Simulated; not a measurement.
CH7AlBO: results and run times by method

CH7AlBO has 11 atoms, and is taken here with a charge of +1 and with spin multiplicity 1. A run at the r²SCAN-D4/def2-SVP level (95 basis functions) finished in 1.7 s, on 2 threads of an Arm Neoverse V1.

Neighbour distances include: Al–O 1.68 Å, Al–B 2.17 Å, B–O 1.73 Å, B–C 1.62 Å. Single points, computed with an electronic-structure code. Each run used 2 threads of an Arm Neoverse V1.

Method     Basis                    Energy (hartree)  Wall time  Notes
r²SCAN-D4  def2-SVP (95 functions)  −384.29090        1.7 s      no search from other starts
HF         STO-3G (31 functions)    −378.57915        0.12 s

No cost ratio is given, since the runs differ in settings.

The r²SCAN-D4/def2-SVP run was launched with:
    dft run input.yaml --threads 2 --pin off --max-ram 4350MiB --events-out events.jsonl --progress --plain --runs-dir runs

Times are wall-clock times, each measured once on a host shared with other jobs, which makes it rough. The times of the program are those of a development build of December 2026. Unless noted, its times include a search for a lower state from other starts. Results belong to these settings; their convergence is not shown here.
